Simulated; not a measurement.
# How long does r²SCAN take for C4H7GaS?

C4H7GaS has 13 atoms, and is taken here as neutral and with spin multiplicity 1. A run at the r²SCAN-D4/def2-SVP level (141 basis functions) finished in 6.9 s, on 2 threads of an AMD EPYC (Zen 3). Every run below took under ten seconds.

Neighbour distances include: Ga–S 2.54 Å, Ga–C 2.02 to 2.06 Å, C–S 1.88 Å, C–C 1.20 to 1.44 Å. Single points, computed with an electronic-structure code. Hardware for each run: 2 threads of an AMD EPYC (Zen 3).

| Method | Basis | Energy (hartree) | HOMO–LUMO gap (eV) | Wall time | Notes |
| --- | --- | --- | --- | --- | --- |
| r²SCAN-D4 | def2-SVP (141 functions) | −2478.98545 | 5.26 | 6.9 s | no search from other starts |
| HF | STO-3G (54 functions) | −2447.64871 | – | 1.1 s |  |

No ratio is drawn from the two times, since the runs differ in settings.

The r²SCAN-D4/def2-SVP run was launched with `dft run input.yaml --threads 2 --pin off --max-ram 5220MiB --events-out events.jsonl --progress --plain --runs-dir runs`.

Times are wall-clock times, each measured once on a shared host, where other jobs can slow it. The times of the program are those of a development build of December 2026. Unless noted, its times include a search for a lower state from other starts. The results hold for the settings shown, and need not be converged.
